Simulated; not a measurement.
# How long does CCSD(T) take for C2H7AlS2?

C2H7AlS2 (SMILES [CH3][Al]([SH])[CH2]S) has 12 atoms, and is taken here as neutral and with spin multiplicity 1. A run at the CCSD(T)/def2-SVP level (117 basis functions) finished in 18 s, on 2 threads of an Intel Xeon at 2.5 GHz (Skylake/Cascade Lake). Every run below took under a minute.

Neighbour distances include: Al–S 2.19 Å, C–S 1.84 Å, Al–C 1.95 to 1.98 Å, S–H 1.35 to 1.36 Å. Single points, run with an electronic-structure code. Each one ran with 2 threads of an Intel Xeon at 2.5 GHz (Skylake/Cascade Lake).

| Method | Basis | Energy (hartree) | Correlation energy (hartree) | Wall time | Notes |
| --- | --- | --- | --- | --- | --- |
| MP2 | def2-TZVPP (286 functions) | −1117.69723 | −0.78838 | 17 s | 17 frozen orbitals |
| CCSD(T) | def2-SVP (117 functions) | −1117.16204 | −0.70207 | 18 s | 17 frozen orbitals |

No ratio is drawn from the two times, since the runs differ in settings.

Another geometry was used too. Neighbour distances include: Al–S 2.20 Å, C–S 1.85 Å, Al–C 1.98 to 2.02 Å, S–H 1.33 to 1.34 Å. Single point, run with an electronic-structure code. Settings: def2-SVP (117 functions); no search from other starts. r²SCAN-D4 took 3.3 s on 2 threads of an Intel Xeon at 2.5 GHz (Skylake/Cascade Lake). Result: energy −1118.77915 hartree, HOMO–LUMO gap 4.23 eV.

The CCSD(T)/def2-SVP run was launched with `dft run input.yaml --threads 2 --pin off --max-ram 5220MiB --events-out events.jsonl --progress --plain --runs-dir runs`.

Each time is the wall time of a single run on a host shared with other jobs, which makes it rough. The program was a development build of December 2026, and later builds may differ in speed. Unless noted, its times include a search for a lower state from other starts. Results belong to these settings; their convergence is not shown here.
